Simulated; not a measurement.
# PdGa2Te2: results and run times by method

The system is a crystal of composition PdGa2Te2. A run at the r²SCAN level (5 atoms, 6×6×8 k mesh) took 32 s, on 1 thread of an Intel Xeon Platinum 8488C (Sapphire Rapids). Every run below took under five minutes.

Cell: 5 atoms, space group Cmmm, edges of 5.596, 5.596 and 3.844 Å, angles of 90°, 90° and 92.9°, 24.04 Å³ per atom. Single points with forces and stress, computed with an electronic-structure code. Settings: a 6×6×8 k mesh; no spin polarisation. Each one ran with 1 thread of an Intel Xeon Platinum 8488C (Sapphire Rapids).

| Method | Basis | Gap (eV) | Pressure (GPa) | Largest force (eV/Å) | Wall time | Notes |
| --- | --- | --- | --- | --- | --- | --- |
| PBE | PAW, 420 eV | none | 0.0 | 0.002 | 83 s | also bands on a path, DOS, Bader charges, populations and fields on a grid |
| r²SCAN | PAW, 500 eV | none | −1.5 | 0.038 | 32 s |  |

No cost ratio is given, since the runs differ in settings.

The r²SCAN run was launched with `dft run input.yaml --threads 1 --pin off --max-ram 2560MiB --backend cpu --events-out ev --progress --plain --runs-dir out`.

Each time is the wall time of a single run on a host shared with other jobs, which makes it rough. The program was a development build of December 2026, and later builds may differ in speed. Results belong to these settings; their convergence is not shown here.
